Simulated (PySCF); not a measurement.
SiAsH5O at 2 levels of theory: results, times and hardware

SiAsH5O (SMILES O[SiH2][AsH2+]) has 8 atoms, and is taken here with a charge of +1 and with spin multiplicity 2. A run at the B3LYP-D3(BJ)/ma-def2-TZVP level (158 basis functions) needed 12 s in PySCF, on 1 thread of an Arm Neoverse N1. Every run below took under a minute.

Neighbour distances include: Si–As 2.51 Å, Si–O 1.62 Å, As–H 1.52 Å, Si–H 1.47 Å. Single points, computed with PySCF 2.14.0 (with in-house routines). Settings: unrestricted; density fitting. Each run used 1 thread of an Arm Neoverse N1.

Method        Basis                         Energy (hartree)  Wall time
BP86          6-31G* (74 functions)         −2603.29835       8.3 s
B3LYP-D3(BJ)  ma-def2-TZVP (158 functions)  −2603.44551       12 s

No cost ratio is given, since the runs differ in settings.

Times are wall-clock times, each measured once on a shared host, where other jobs can slow it. Results belong to these settings; their convergence is not shown here.
